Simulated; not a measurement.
# How long does PBE0 take for C6O6W?

C6O6W has 13 atoms, and is taken here with a charge of −1 and with spin multiplicity 2. A run at the PBE0-D4/def2-TZVP level (412 basis functions) finished in 5.2 min, on 4 threads of an Intel Xeon 6975P-C (Granite Rapids). Every run below took under ten minutes.

Neighbour distances: W–C 2.07 Å, C–O 1.15 Å. Single points, run with an electronic-structure code. Settings: def2-TZVP (412 functions); unrestricted; no search from other starts; core potential. Hardware for each run: 4 threads of an Intel Xeon 6975P-C (Granite Rapids).

| Method | Energy (hartree) | Wall time | Notes |
| --- | --- | --- | --- |
| PBE-D4 | −746.91001 | 27 s | started from an earlier run |
| r²SCAN-D4 | −747.26752 | 54 s | started from an earlier run |
| PBE0-D4 | −746.79671 | 5.2 min |  |

No ratio to PBE-D4 is drawn for r²SCAN-D4 or PBE0-D4, because of different settings or a start from an earlier run. The highest filled level lies above zero in at least one run, where the extra charge is then held only by the finite basis.

The PBE0-D4 run was launched with `dft run in.yaml --threads 4 --pin off --events-out ev --progress --plain --max-ram 9574MiB`.

Times are wall-clock times, each measured once on a shared host, where other jobs can slow it. The times of the program are those of a development build of December 2026. Results belong to these settings; their convergence is not shown here.
